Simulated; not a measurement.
# What PBE and CCSD(T) cost for K4S2

K4S2 has 6 atoms, and is taken here as neutral and with spin multiplicity 1. A run at the CCSD(T)/def2-TZVP level (206 basis functions) needed 30 s, on 4 threads of an Intel Xeon 6975P-C (Granite Rapids), building on an earlier run. Every run below took under a minute.

Neighbour distances: K–K 3.34 to 4.72 Å, K–S 3.04 to 3.06 Å. Single points, run with an electronic-structure code. Settings: def2-TZVP (206 functions); no search from other starts; started from an earlier run. Each one ran with 4 threads of an Intel Xeon 6975P-C (Granite Rapids).

| Method | Energy (hartree) | Correlation energy (hartree) | HOMO–LUMO gap (eV) | Wall time | Notes |
| --- | --- | --- | --- | --- | --- |
| PBE-D4 | −3195.05601 | – | 0.57 | 2.4 s | also forces |
| r²SCAN-D4 | −3196.06964 | – | 1.02 | 4.4 s |  |
| HF | −3191.83657 | – | 5.41 | 2.3 s |  |
| B3LYP-D4 | −3196.36182 | – | 1.53 | 3.6 s |  |
| PBE0-D4 | −3195.30678 | – | 1.92 | 3.7 s |  |
| r²SCAN0-D4 | −3196.06390 | – | 2.25 | 6.0 s |  |
| RPA@PBE | −3193.40488 | −1.62451 | – | 4.5 s | 30 frozen orbitals |
| CCSD(T) | −3192.96949 | −1.13288 | – | 30 s | 30 frozen orbitals |

No ratio to PBE-D4 is drawn for the higher levels, since the runs differ in settings.

The CCSD(T) run was launched with `dft run in.yaml --threads 4 --pin off --events-out ev --progress --plain --max-ram 4787MiB`.

Each time is the wall time of a single run on a host shared with other jobs, which makes it rough. The program was a development build of December 2026, and later builds may differ in speed. Results belong to these settings; their convergence is not shown here.
